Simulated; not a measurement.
Li3H5: results and run times by method

Li3H5 has 8 atoms, and is taken here as neutral and with spin multiplicity 1. A run at the PBE0-D4/def2-TZVP level (72 basis functions) took 1.2 s, on 4 threads of an Intel Xeon at 2.5 GHz. Every run below took under ten seconds.

Neighbour distances: Li–H 1.62 to 1.81 Å, H–H 0.75 Å. No bond of normal length joins Li3H3 and H2, which come within 2.07 Å. Single points, run with an electronic-structure code. Settings: def2-TZVP (72 functions). Each one ran with 4 threads of an Intel Xeon at 2.5 GHz.

Method     Energy (hartree)  HOMO–LUMO gap (eV)  Wall time  Notes
PBE-D4     −25.33827         0.22                0.96 s     no search from other starts; started from an earlier run
r²SCAN-D4  −25.39575         0.32                1.8 s      no search from other starts; started from an earlier run
PBE0-D4    −25.34885         0.96                1.2 s

No ratio to PBE-D4 is drawn for r²SCAN-D4 or PBE0-D4, because of different settings or a start from an earlier run.

The PBE0-D4 run was launched with:
    dft run in.yaml --threads 4 --pin off --events-out ev --progress --plain --max-ram 3916MiB

Times are wall-clock times, each measured once on a shared host, where other jobs can slow it. The times of the program are those of a development build of December 2026. Unless noted, its times include a search for a lower state from other starts. The results hold for the settings shown, and need not be converged.
